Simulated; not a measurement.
# VMo at 3 levels of theory: results, times and hardware

The system is a crystal of composition VMo. A relaxation of cell and atoms at the r²SCAN level (2 atoms, 22×22×14 k mesh) finished in 3.3 min, on 1 thread of an Arm Neoverse V2. Every run below took under five minutes.

Starting cell: 2 atoms, space group Cmmm, edges of 2.704, 2.704 and 4.229 Å, angles of 90°, 90° and 110.7°, 14.46 Å³ per atom. Relaxations of cell and atoms, run with an electronic-structure code. Settings: no spin polarisation.

| Method | Basis | k mesh | Relaxed volume (Å³/atom) | Gap (eV) | Wall time | Hardware | Notes |
| --- | --- | --- | --- | --- | --- | --- | --- |
| PBE | PAW, 420 eV | 22×22×14 | 14.58 | none | 2.7 min | 1 thread, Intel Xeon Platinum 8488C (Sapphire Rapids) | also fields on a grid |
| PBEsol | PAW, 420 eV | 18×18×12 | 14.11 | none | 95 s | 1 thread, Arm Neoverse V2 |  |
| r²SCAN | PAW, 500 eV | 22×22×14 | 14.40 | none | 3.3 min | 1 thread, Arm Neoverse V2 |  |

No ratio to PBE is drawn for r²SCAN, since the runs differ in hardware and settings.

The r²SCAN run was launched with `dft run input.yaml --threads 1 --pin off --max-ram 2560MiB --backend cpu --events-out ev --progress --plain --runs-dir out`.

Times are wall-clock times, each measured once on a shared host, where other jobs can slow it. The times of the program are those of a development build of December 2026. Results belong to these settings; their convergence is not shown here.
